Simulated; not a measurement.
# What HF and r²SCAN cost for SiN3H3

SiN3H3 (SMILES N#[Si]NN) has 7 atoms, and is taken here as neutral and with spin multiplicity 1. A run at the r²SCAN-D4/def2-SVP level (75 basis functions) took 0.95 s, on 2 threads of an Arm Neoverse V2. Every run below took under ten seconds.

Neighbour distances: Si–N 1.56 to 1.70 Å, N–N 1.42 Å, N–H 1.02 Å. Single points, run with an electronic-structure code. Each run used 2 threads of an Arm Neoverse V2.
- r²SCAN-D4 (def2-SVP, 75 functions; no search from other starts): 0.95 s; energy −455.06974 hartree
- HF (STO-3G, 27 functions): 0.08 s; energy −448.34780 hartree

No ratio is drawn from the two times, since the runs differ in settings.

The r²SCAN-D4/def2-SVP run was launched with `dft run input.yaml --threads 2 --pin off --max-ram 4350MiB --events-out events.jsonl --progress --plain --runs-dir runs`.

Each time is the wall time of a single run on a host shared with other jobs, which makes it rough. The times of the program are those of a development build of December 2026. Unless noted, its times include a search for a lower state from other starts. The results hold for the settings shown, and need not be converged.
